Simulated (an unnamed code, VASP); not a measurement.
# ZrTiS4: results and run times by method

The system is a crystal of composition ZrTiS4. A relaxation of cell and atoms at the r²SCAN+rVV10 level (6 atoms, 6×6×6 k mesh) finished in 83 min in VASP, with 1 MPI rank on an Intel Xeon.

Starting cell: 6 atoms, space group R-3m, edges of 6.202 Å, angles of 43.6°, 17.15 Å³ per atom. Relaxation of cell and atoms, run with VASP 6.6.1. Settings: plane waves to 550 eV with PAW (S, Ti_sv, Zr_sv); a 6×6×6 k mesh; no spin polarisation. r²SCAN+rVV10 took 83 min with 1 MPI rank on an Intel Xeon. Result: relaxed volume 17.84 Å³/atom, no gap.

The time of r²SCAN+rVV10 includes a first relaxation with PBE, which took 16 min.

Starting cell: 6 atoms, space group P1, edges of 6.237, 6.063 and 6.170 Å, angles of 44.4°, 43.5° and 43.3°, 16.86 Å³ per atom. Relaxation of cell and atoms, run with the unnamed code. Further output: fields on a grid. Settings: plane waves to 420 eV with PAW; a 4×4×4 k mesh; no spin polarisation; PBEsol. Result: relaxed volume 17.60 Å³/atom, no gap.

Each step of the r²SCAN+rVV10 run was launched with `mpirun -np 1 vasp_std > vasp.out`.

Times are wall-clock times, each measured once on a shared host, where other jobs can slow it. The results hold for the settings shown, and need not be converged.
